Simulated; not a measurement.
# How long does CCSD(T) take for CHFLi?

CHFLi has 4 atoms, and is taken here with a charge of +1 and with spin multiplicity 1. A run at the CCSD(T)/def2-TZVPP level (95 basis functions) took 2.4 s, on 2 threads of an Arm Neoverse V1. Every run below took under ten seconds.

Neighbour distances: C–F 1.27 Å, Li–C 2.14 Å, C–H 1.11 Å. Single points, computed with an electronic-structure code. Settings: def2-TZVPP (95 functions). Each run used 2 threads of an Arm Neoverse V1.
- PBE-D4: 0.71 s; energy −145.62993 hartree
- r²SCAN-D4: 1.4 s; energy −145.72742 hartree
- B3LYP-D4: 0.91 s; energy −145.81041 hartree
- PBE0-D4: 0.75 s; energy −145.63576 hartree, HOMO–LUMO gap 5.24 eV
- ωB97M-V: 2.6 s; energy −145.75622 hartree
- CCSD(T) (2 frozen orbitals): 2.4 s; energy −145.55471 hartree, correlation energy −0.44817 hartree

With matching settings and hardware, ωB97M-V took about 1.9 times as long as r²SCAN-D4, and CCSD(T) about 1.7 times. No ratio to r²SCAN-D4 is drawn for B3LYP-D4 or PBE0-D4, because of a very short run.

The CCSD(T) run was launched with `dft run in.yaml --threads 2 --pin off --events-out ev --progress --plain --max-ram 4352MiB`.

Times are wall-clock times, each measured once on a host shared with other jobs, which makes it rough. The program was a development build of December 2026, and later builds may differ in speed. Unless noted, its times include a search for a lower state from other starts. Results belong to these settings; their convergence is not shown here.
